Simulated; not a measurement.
# How long does r²SCAN take for Li3Tl?

The system is a crystal of composition Li3Tl. A relaxation of cell and atoms at the r²SCAN level (4 atoms, 12×12×12 k mesh) finished in 64 s, on 1 thread of an Arm Neoverse N1. Every run below took under five minutes.

Starting cell: 4 atoms, space group Fm-3m, edges of 4.678 Å, angles of 60°, 18.10 Å³ per atom. Relaxations of cell and atoms, computed with an electronic-structure code. Settings: a 12×12×12 k mesh; no spin polarisation.

| Method | Basis | Relaxed volume (Å³/atom) | Gap (eV) | Wall time | Hardware |
| --- | --- | --- | --- | --- | --- |
| PBE-D3(BJ) | PAW, 420 eV | 16.97 | none | 15 s | 1 thread, Intel Xeon Platinum 8488C (Sapphire Rapids) |
| r²SCAN | PAW, 500 eV | 18.32 | none | 64 s | 1 thread, Arm Neoverse N1 |

No cost ratio is given, since the runs differ in hardware and settings.

The r²SCAN run was launched with `dft run input.yaml --threads 1 --pin off --max-ram 2560MiB --backend cpu --events-out ev --progress --plain --runs-dir out`.

Each time is the wall time of a single run on a host shared with other jobs, which makes it rough. The program was a development build of December 2026, and later builds may differ in speed. Results belong to these settings; their convergence is not shown here.
